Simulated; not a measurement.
# How long does r²SCAN take for GeSi2H2O?

GeSi2H2O (SMILES [SiH2]=[Ge]1[O][Si]1) has 6 atoms, and is taken here as neutral and with spin multiplicity 1. A run at the r²SCAN-D4/def2-SVP level (92 basis functions) needed 2.3 s, on 2 threads of an Intel Xeon Platinum 8259CL (Cascade Lake).

Neighbour distances: Ge–Si 2.28 to 2.49 Å, Ge–O 2.16 Å, Si–O 1.56 Å, Si–H 1.48 Å. Single points, computed with an electronic-structure code. Each run used 2 threads of an Intel Xeon Platinum 8259CL (Cascade Lake).
- r²SCAN-D4 (def2-SVP, 92 functions; no search from other starts): 2.3 s; energy −2731.77742 hartree, HOMO–LUMO gap 1.95 eV
- HF (STO-3G, 43 functions): 0.51 s; energy −2697.82466 hartree

No ratio is drawn from the two times, since the runs differ in settings.

The r²SCAN-D4/def2-SVP run was launched with `dft run input.yaml --threads 2 --pin off --max-ram 4350MiB --events-out events.jsonl --progress --plain --runs-dir runs`.

Each time is the wall time of a single run on a shared host, where other jobs can slow it. The program was a development build of December 2026, and later builds may differ in speed. Unless noted, its times include a search for a lower state from other starts. The results hold for the settings shown, and need not be converged.
